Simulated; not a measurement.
# NbCoO4 at 2 levels of theory: results, times and hardware

The system is a crystal of composition NbCoO4. A run at the r²SCAN level (12 atoms, 6×6×6 k mesh) took 85 s, on 1 thread of an AMD EPYC 9R45 (Zen 5). Every run below took under five minutes.

Starting cell: 12 atoms, space group P6/mmm, edges of 5.373, 5.373 and 7.009 Å, angles of 90°, 90° and 120°, 14.60 Å³ per atom. Relaxation of cell and atoms, computed with an electronic-structure code. Further output: populations and fields on a grid. Settings: plane waves to 420 eV with PAW; a 6×6×6 k mesh; spin-polarised. PBE took 2.0 min on 1 thread of an AMD EPYC 9R45 (Zen 5). Result: relaxed volume 14.65 Å³/atom, no gap, net moment 7.33 μB.

Another cell: 12 atoms, space group P6/mmm, edges of 5.375, 5.375 and 7.027 Å, angles of 90°, 90° and 120°, 14.65 Å³ per atom. Single point with forces, stress and populations, computed with an electronic-structure code. Settings: plane waves to 500 eV with PAW; a 6×6×6 k mesh; spin-polarised. r²SCAN took 85 s on 1 thread of an AMD EPYC 9R45 (Zen 5). Result: no gap, pressure −3.0 GPa, net moment 8.00 μB.

The r²SCAN run was launched with `dft run input.yaml --threads 1 --pin off --max-ram 2560MiB --backend cpu --events-out ev --progress --plain --runs-dir out`.

Times are wall-clock times, each measured once on a host shared with other jobs, which makes it rough. The program was a development build of December 2026, and later builds may differ in speed. With spin, its times can include a search for a lower state. Some runs may not have reached the lowest state. The results hold for the settings shown, and need not be converged.
